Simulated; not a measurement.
# Ni3Si4: results and run times by method

Ni3Si4 has 7 atoms, and is taken here as neutral and with spin multiplicity 1. A run at the RPA@PBE/def2-TZVP level (283 basis functions) finished in 14 s, on 4 threads of an Intel Xeon 6975P-C (Granite Rapids), building on an earlier run. Every run below took under five minutes.

Neighbour distances: Ni–Si 2.16 to 2.22 Å, Si–Si 2.38 to 2.61 Å. Single points, computed with an electronic-structure code. Settings: def2-TZVP (283 functions); no search from other starts; started from an earlier run. Each run used 4 threads of an Intel Xeon 6975P-C (Granite Rapids).

| Method | Energy (hartree) | Correlation energy (hartree) | HOMO–LUMO gap (eV) | Dipole (D) | Wall time | Notes |
| --- | --- | --- | --- | --- | --- | --- |
| PBE-D4 | −5681.91540 | – | 0.43 | – | 6.5 s |  |
| r²SCAN-D4 | −5682.98332 | – | 0.55 | – | 12 s |  |
| HF | −5675.71367 | – | 6.74 | – | 51 s |  |
| PBE0-D4 | −5681.84120 | – | 1.97 | 1.72 | 20 s | also forces |
| r²SCAN0-D4 | −5682.67271 | – | 2.06 | – | 19 s |  |
| MP2 | −5678.85860 | −3.14487 | – | – | 2.4 min | 35 frozen orbitals |
| RPA@PBE | −5679.16780 | −3.71543 | – | – | 14 s | 35 frozen orbitals |

No ratio to PBE-D4 is drawn for the higher levels, because of different settings or a start from an earlier run.

The RPA@PBE run was launched with `dft run in.yaml --threads 4 --pin off --events-out ev --progress --plain --max-ram 8704MiB`.

Each time is the wall time of a single run on a host shared with other jobs, which makes it rough. The times of the program are those of a development build of December 2026. Results belong to these settings; their convergence is not shown here.
